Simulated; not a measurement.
# GeSi2H7Cl: results and run times by method

GeSi2H7Cl (SMILES [SiH3][GeH]([SiH3])[Cl]) has 11 atoms, and is taken here as neutral and with spin multiplicity 1. A run at the CCSD(T)/def2-TZVPP level (272 basis functions) needed 2.1 min, on 4 threads of an Intel Xeon Platinum 8488C (Sapphire Rapids).

Neighbour distances: Ge–Cl 2.18 Å, Ge–Si 2.38 Å, Ge–H 1.54 Å, Si–H 1.48 to 1.49 Å. Single points, computed with an electronic-structure code. Each one ran with 4 threads of an Intel Xeon Platinum 8488C (Sapphire Rapids).

| Method | Basis | Energy (hartree) | Correlation energy (hartree) | HOMO–LUMO gap (eV) | Dipole (D) | Wall time | Notes |
| --- | --- | --- | --- | --- | --- | --- | --- |
| LDA | def2-TZVPP (272 functions) | −3113.43789 | – | 4.76 | – | 1.2 s |  |
| BLYP-D4 | def2-TZVPP (272 functions) | −3120.52200 | – | 4.88 | – | 1.8 s |  |
| B97M-V | def2-TZVPP (272 functions) | −3119.81837 | – | 5.45 | – | 6.0 s |  |
| r²SCAN-D4 | def2-TZVPP (272 functions) | −3120.37926 | – | 5.36 | 2.12 | 3.8 s | also forces |
| HSE06-D4 | def2-TZVPP (272 functions) | −3119.79706 | – | 6.08 | – | 3.7 s |  |
| PBE0-D4 | def2-TZVPP (272 functions) | −3119.81877 | – | 6.84 | – | 3.4 s |  |
| ωB97X-V | def2-TZVPP (272 functions) | −3120.12443 | – | 11.09 | – | 7.0 s |  |
| B2PLYP | def2-TZVPP (272 functions) | −3119.72217 | – | – | – | 5.0 s | 24 frozen orbitals |
| MP2 | def2-QZVPP (509 functions) | −3117.96613 | −1.00380 | – | – | 21 s | 24 frozen orbitals |
| RPA@PBE | def2-TZVPP (272 functions) | −3118.06159 | −1.24683 | – | – | 4.3 s | 24 frozen orbitals |
| CCSD(T) | def2-TZVPP (272 functions) | −3117.68652 | −0.79670 | – | – | 2.1 min | 24 frozen orbitals |

With matching settings and hardware, B2PLYP/def2-TZVPP took about 4.0 times as long as LDA/def2-TZVPP, RPA@PBE/def2-TZVPP about 3.4 times and CCSD(T)/def2-TZVPP about 100 times. No ratio to LDA/def2-TZVPP is drawn for r²SCAN-D4/def2-TZVPP or MP2/def2-QZVPP, since the runs differ in settings.

The CCSD(T)/def2-TZVPP run was launched with `dft run in.yaml --threads 4 --pin off --events-out ev --progress --plain --max-ram 10444MiB`.

Times are wall-clock times, each measured once on a shared host, where other jobs can slow it. The times of the program are those of a development build of December 2026. Unless noted, its times include a search for a lower state from other starts. The results hold for the settings shown, and need not be converged.
